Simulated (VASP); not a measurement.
# Mg3Ti at 2 levels of theory: results, times and hardware

The system is a crystal of composition Mg3Ti. A relaxation of cell and atoms at the r²SCAN level (4 atoms, 16×10×8 k mesh) took 4.6 h in VASP, with 1 MPI rank on an Intel Xeon (Emerald Rapids).

Starting cell: 4 atoms, space group Pmm2, edges of 3.067, 5.050 and 5.475 Å, angles of 90°, 21.20 Å³ per atom. Relaxations of cell and atoms, computed with VASP 6.6.1. Settings: no spin polarisation.

| Method | Basis | k mesh | Relaxed volume (Å³/atom) | Gap (eV) | Wall time | Hardware |
| --- | --- | --- | --- | --- | --- | --- |
| PBE | PAW (Mg, Ti_sv), 600 eV | 14×8×8 | 20.94 | none | 22 min | 1 MPI rank, Intel Xeon |
| r²SCAN | PAW (Mg, Ti_sv), 660 eV | 16×10×8 | 20.66 | none | 4.6 h | 1 MPI rank, Intel Xeon (Emerald Rapids) |

No cost ratio is given, since the runs differ in hardware and settings. The time of r²SCAN includes a first relaxation with PBE, which took 44 min.

Each step of the r²SCAN run was launched with `mpirun -np 1 vasp_std > vasp.out`.

Each time is the wall time of a single run on a host shared with other jobs, which makes it rough. The results hold for the settings shown, and need not be converged.
